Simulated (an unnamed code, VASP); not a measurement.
# Zn2PHO5 at 2 levels of theory: results, times and hardware

The system is a periodic cell of composition Zn2PHO5. A run at the r²SCAN level (36 atoms, 3×3×4 k mesh) took 8.2 min in VASP, on one NVIDIA H100 GPU and 4 MPI ranks on an AMD EPYC 7R13 (Zen 3).

Starting cell: 36 atoms, edges of 8.099, 8.325 and 5.966 Å, angles of 90°, 11.17 Å³ per atom. Relaxation of the atoms, run with the unnamed code. Further output: populations and field gradients. Settings: plane waves to 420 eV with PAW; a 3×3×4 k mesh; no spin polarisation. PBE result: gap 3.20 eV.

Cell: 36 atoms, edges of 8.099, 8.325 and 5.966 Å, angles of 90°, 11.17 Å³ per atom. Its atoms' positions may differ from those above. Single point with forces, stress and field gradients, run with VASP 6.6.1. Settings: plane waves to 580 eV with PAW (H, O, P, Zn); a 3×3×4 k mesh; no spin polarisation. r²SCAN took 8.2 min on one NVIDIA H100 GPU and 4 MPI ranks on an AMD EPYC 7R13 (Zen 3). Result: gap 3.72 eV, pressure −2.8 GPa, largest force 0.582 eV/Å.

The forces show that the atoms are well away from equilibrium. The time of r²SCAN includes a first step with PBE, which took 3.4 min. A busy host probably lengthened the run of r²SCAN.

Each step of the r²SCAN run was launched with `mpirun -np 4 vasp_std > vasp.out`.

Times are wall-clock times, each measured once on a shared host, where other jobs can slow it. Other jobs may have used the GPU too. The unnamed code was a development build of December 2026. Gaps are read on the k mesh, which can miss the band edges. The results hold for the settings shown, and need not be converged.
